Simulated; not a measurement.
Si3H10O: results and run times by method

Si3H10O has 14 atoms, and is taken here as neutral and with spin multiplicity 1. A geometry optimisation at the B3LYP-D4/def2-SVP level (118 basis functions) took 27 s, on 2 threads of an Intel Xeon 6975P-C (Granite Rapids).

Neighbour distances at the start: Si–O 1.65 to 1.71 Å, Si–H 1.45 to 1.50 Å. No bond of normal length joins Si2H6O and SiH4, which come within 2.28 Å. Geometry optimisation, computed with an electronic-structure code. Settings: def2-SVP (118 functions). B3LYP-D4 took 27 s on 2 threads of an Intel Xeon 6975P-C (Granite Rapids). Result: energy −949.50658 hartree, dipole 0.78 D.

Neighbour distances at the start: Si–O 1.66 to 1.67 Å, Si–H 1.48 to 1.51 Å. No bond of normal length joins Si2H6O and SiH4, which come within 2.22 Å. Geometry optimisation, computed with an electronic-structure code. Settings: def2-SVP (118 functions). LDA took 12 s on 4 threads of an Intel Xeon at 2.8 GHz (Skylake/Cascade Lake). Result: energy −945.26945 hartree, dipole 0.56 D.

The B3LYP-D4 run was launched with:
    dft run input.yaml --threads 2 --pin off --max-ram 3072MiB --backend cpu --events-out ev --progress --plain --runs-dir out

Each time is the wall time of a single run on a host shared with other jobs, which makes it rough. The times of the program are those of a development build of December 2026. Unless noted, its times include a search for a lower state from other starts. The results hold for the settings shown, and need not be converged.
